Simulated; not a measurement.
Ge5Si3 at 2 levels of theory: results, times and hardware

The system is a periodic cell of composition Ge5Si3. A run at the HSE06 level (16 atoms, 3×3×3 k mesh) took 3.1 min, on 16 threads of an Intel Xeon at 2.5 GHz (Skylake/Cascade Lake). Every run below took under five minutes.

Cell: 16 atoms, space group P1, edges of 7.848, 7.847 and 6.482 Å, angles of 90°, 90° and 120°, 21.61 Å³ per atom. Single point with analysis of states, run with an electronic-structure code. Settings: plane waves to 420 eV with PAW; a 3×3×3 k mesh; no spin polarisation. HSE06 took 3.1 min on 16 threads of an Intel Xeon at 2.5 GHz (Skylake/Cascade Lake). Result: gap 0.77 eV.

Starting cell: 16 atoms, space group P1, edges of 7.843, 7.844 and 6.480 Å, angles of 90°, 90° and 120°, 21.58 Å³ per atom. Relaxation of cell and atoms, run with an electronic-structure code. Settings: plane waves to 420 eV with PAW; a 5×5×6 k mesh; no spin polarisation. PBEsol took 2.3 min on 16 threads of an Intel Xeon at 2.5 GHz (Skylake/Cascade Lake). Result: relaxed volume 21.61 Å³/atom, gap 0.16 eV.

The HSE06 run was launched with:
    dft run input.yaml --threads 16 --pin off --max-ram 40960MiB --backend cpu --events-out ev --progress --plain --runs-dir out

Times are wall-clock times, each measured once on a shared host, where other jobs can slow it. The program was a development build of December 2026, and later builds may differ in speed. Gaps are read on the k mesh, which can miss the band edges. Results belong to these settings; their convergence is not shown here.
